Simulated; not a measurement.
# How long does r²SCAN take for Fe3N?

The system is a crystal of composition Fe3N. A relaxation of cell and atoms at the r²SCAN level (8 atoms, 12×12×8 k mesh) needed 27 min, on 2 threads of a virtual AMD Turin (Zen 5).

Starting cell: 8 atoms, space group P6_322, edges of 4.716, 4.716 and 4.394 Å, angles of 90°, 90° and 120°, 10.58 Å³ per atom. Relaxations of cell and atoms, computed with an electronic-structure code. Further output: populations. Settings: spin-polarised.
- PBE (plane waves to 420 eV with PAW; 8×8×8 mesh): 24 min on 2 threads of an Intel Xeon at 2.5 GHz (Skylake/Cascade Lake); relaxed volume 10.08 Å³/atom, no gap, net moment 12.26 μB
- PBEsol (plane waves to 420 eV with PAW; 6×6×4 mesh): 96 s on 2 threads of an Intel Xeon Platinum 8259CL (Cascade Lake); relaxed volume 9.59 Å³/atom, no gap, net moment 11.25 μB
- r²SCAN (plane waves to 500 eV with PAW; 12×12×8 mesh; also fields on a grid): 27 min on 2 threads of a virtual AMD Turin (Zen 5); relaxed volume 10.17 Å³/atom, no gap, net moment 14.41 μB

No ratio to PBE is drawn for r²SCAN, since the runs differ in hardware and settings.

The r²SCAN run was launched with `dft run input.yaml --threads 2 --pin off --max-ram 5120MiB --backend cpu --events-out ev --progress --plain --runs-dir out`.

Each time is the wall time of a single run on a host shared with other jobs, which makes it rough. The times of the program are those of a development build of December 2026. With spin, its times can include a search for a lower state. Some runs may not have reached the lowest state. The results hold for the settings shown, and need not be converged.
